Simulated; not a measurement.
# How long does PBE0 take for TiH6O3Cl3?

TiH6O3Cl3 has 13 atoms, and is taken here with a charge of +1 and with spin multiplicity 3, which need not be its ground state. A run at the PBE0-D4/def2-TZVP level (285 basis functions) took 3.3 min, on 4 threads of an Arm Neoverse N1. Every run below took under five minutes.

Neighbour distances: Ti–Cl 2.28 to 2.36 Å, Ti–O 2.22 to 2.24 Å, O–H 0.97 to 0.98 Å. Single points, computed with an electronic-structure code. Settings: def2-TZVP (285 functions); unrestricted; no search from other starts. Hardware for each run: 4 threads of an Arm Neoverse N1.
- PBE-D4 (started from an earlier run): 49 s; energy −2458.39510 hartree
- B97M-V (started from an earlier run): 3.9 min; energy −2458.76621 hartree
- PBE0-D4: 3.3 min; energy −2458.50716 hartree

No ratio to PBE-D4 is drawn for B97M-V or PBE0-D4, because of different settings or a start from an earlier run.

The PBE0-D4 run was launched with `dft run in.yaml --threads 4 --pin off --events-out ev --progress --plain --max-ram 4787MiB`.

Each time is the wall time of a single run on a shared host, where other jobs can slow it. The program was a development build of December 2026, and later builds may differ in speed. The results hold for the settings shown, and need not be converged.
